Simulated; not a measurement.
# Ti3O8 at 3 levels of theory: results, times and hardware

Ti3O8 has 11 atoms, and is taken here with a charge of −1 and with spin multiplicity 2. A run at the PBE0-D4/def2-TZVP level (383 basis functions) finished in 47 s, on 4 threads of an AMD EPYC 7B13 (Zen 3).

Neighbour distances: Ti–Ti 3.24 to 3.35 Å, Ti–O 1.60 to 2.04 Å, O–O 1.50 Å. Single points, computed with an electronic-structure code. Settings: def2-TZVP (383 functions); unrestricted; no search from other starts. Hardware for each run: 4 threads of an AMD EPYC 7B13 (Zen 3).
- PBE-D4 (started from an earlier run): 16 s; energy −3149.71448 hartree
- r²SCAN-D4 (started from an earlier run): 36 s; energy −3150.57160 hartree
- PBE0-D4: 47 s; energy −3149.63954 hartree

No ratio to PBE-D4 is drawn for r²SCAN-D4 or PBE0-D4, because of different settings or a start from an earlier run.

The PBE0-D4 run was launched with `dft run in.yaml --threads 4 --pin off --events-out ev --progress --plain --max-ram 6963MiB`.

Times are wall-clock times, each measured once on a shared host, where other jobs can slow it. The program was a development build of December 2026, and later builds may differ in speed. The results hold for the settings shown, and need not be converged.
